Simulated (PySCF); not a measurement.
# C4H8O3Si at 2 levels of theory: results, times and hardware

C4H8O3Si (SMILES CC(=O)[SiH]1OCCO1) has 16 atoms, and is taken here as neutral and with spin multiplicity 1. An NMR calculation at the PBE0/pcSseg-1 level (183 basis functions) took 35 s in PySCF, on 1 thread of an Intel Xeon at 2.7 GHz. Every run below took under a minute.

Neighbour distances include: Si–O 1.68 Å, Si–C 1.93 Å, C–O 1.21 to 1.42 Å, C–C 1.50 to 1.53 Å. NMR calculations, run with PySCF 2.14.0 (with in-house routines). Settings: pcSseg-1 (183 functions); density fitting. Hardware for each run: 1 thread of an Intel Xeon at 2.7 GHz.

| Method | Mean C shielding (ppm) | Mean H shielding (ppm) | HOMO–LUMO gap (eV) | Wall time | Notes |
| --- | --- | --- | --- | --- | --- |
| B97-D | 78.2 | 27.91 | 3.00 | 41 s |  |
| PBE0 | 80.3 | 27.65 | 5.49 | 35 s | continuum solvent, chloroform; also field gradients |

No cost ratio is given, since the runs differ in settings.

Each time is the wall time of a single run on a host shared with other jobs, which makes it rough. The results hold for the settings shown, and need not be converged.
